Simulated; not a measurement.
# Cd17Si15P32 at 2 levels of theory: results, times and hardware

The system is a supercell of composition Cd17Si15P32. A run at the HSE06 level (64 atoms, 1×1×1 shifted k mesh) finished in 35 s, on one NVIDIA GB300 GPU and 8 threads of an Arm Neoverse V2. Every run below took under a minute.

Cell: 64 atoms, edges of 11.289, 11.289 and 10.501 Å, angles of 90°, 20.91 Å³ per atom. Single point with forces, populations and analysis of states, run with an electronic-structure code. Settings: plane waves to 420 eV with PAW; a 1×1×1 shifted k mesh; no spin polarisation; symmetry off. HSE06 took 35 s on one NVIDIA GB300 GPU and 8 threads of an Arm Neoverse V2. Result: largest force 0.304 eV/Å.

At one k point in this cell, the results of HSE06 may be off.

Starting cell: 64 atoms, edges of 11.289, 11.289 and 10.501 Å, angles of 90°, 20.91 Å³ per atom. Its atoms' positions may differ from those above. Relaxation of the atoms, computed with an electronic-structure code. Further output: populations. Settings: plane waves to 420 eV with PAW; a 1×1×1 shifted k mesh; no spin polarisation; symmetry off. PBEsol took 6.7 s on one NVIDIA GB300 GPU and 8 threads of an Arm Neoverse V2. Result: gap 0.12 eV.

The HSE06 run was launched with `dft run in.yaml --threads 8 --pin off --max-ram 118750MiB --runs-dir r --events-out ev --progress --plain --backend cuda --devices 0,`.

Times are wall-clock times, each measured once on a host shared with other jobs, which makes it rough. Other jobs may have used the GPU too. The program was a development build of December 2026, and later builds may differ in speed. Gaps lie between the cell's highest filled and lowest empty level on the k mesh. Results belong to these settings; their convergence is not shown here.
